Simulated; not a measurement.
# How long does CCSDT(Q) take for Si2H3?

Si2H3 has 5 atoms, and is taken here as neutral and with spin multiplicity 4, which need not be its ground state. A run at the CCSDT(Q)/cc-pVDZ level (51 basis functions) took 23 s, on 1 thread of an Arm Neoverse V2. Every run below took under a minute.

Neighbour distances: Si–Si 2.37 Å, Si–H 1.49 to 1.50 Å. Single points, run with an electronic-structure code. Each run used 1 thread of an Arm Neoverse V2.

| Method | Basis | Energy (hartree) | Correlation energy (hartree) | Wall time | Notes |
| --- | --- | --- | --- | --- | --- |
| PBE | cc-pVDZ (51 functions) | −580.33731 | – | 1.1 s | unrestricted |
| revPBE | cc-pVDZ (51 functions) | −580.52783 | – | 1.2 s | unrestricted |
| r²SCAN | cc-pVDZ (51 functions) | −580.59017 | – | 3.5 s | unrestricted |
| HF | cc-pVDZ (51 functions) | −579.51033 | – | 0.36 s | unrestricted |
| B3LYP | cc-pVDZ (51 functions) | −580.67922 | – | 1.7 s | unrestricted |
| PBE0 | cc-pVDZ (51 functions) | −580.39882 | – | 1.7 s | unrestricted |
| ωB97M-V | cc-pVDZ (51 functions) | −580.58123 | – | 8.0 s | unrestricted |
| B2PLYP | cc-pVDZ (51 functions) | −580.38118 | – | 1.6 s | 10 frozen orbitals; unrestricted |
| RPA@PBE | cc-pVDZ (51 functions) | −579.82011 | −0.33251 | 1.5 s | 10 frozen orbitals; unrestricted |
| FIC-NEVPT4(SD)(3,8) | 6-31G (32 functions) | −579.51884 | – | 2.6 s | frozen core; restricted open-shell |
| CCSD(T) | cc-pVDZ (51 functions) | −579.70728 | −0.19695 | 1.0 s | 10 frozen orbitals; unrestricted |
| CCSDT(Q) | cc-pVDZ (51 functions) | −579.70882 | −0.19848 | 23 s | 10 frozen orbitals; unrestricted |

No ratio to PBE/cc-pVDZ is drawn for the higher levels, because of different settings or searches for a lower state. CCSDT(Q)/cc-pVDZ lies 1.54 millihartree below CCSD(T)/cc-pVDZ.

The CCSDT(Q)/cc-pVDZ run was launched with `dft run in.yaml --threads 1 --pin off --events-out ev --progress --plain --max-ram 2393MiB`.

Each time is the wall time of a single run on a shared host, where other jobs can slow it. The program was a development build of December 2026, and later builds may differ in speed. Unless noted, its times include a search for a lower state from other starts. Results belong to these settings; their convergence is not shown here.
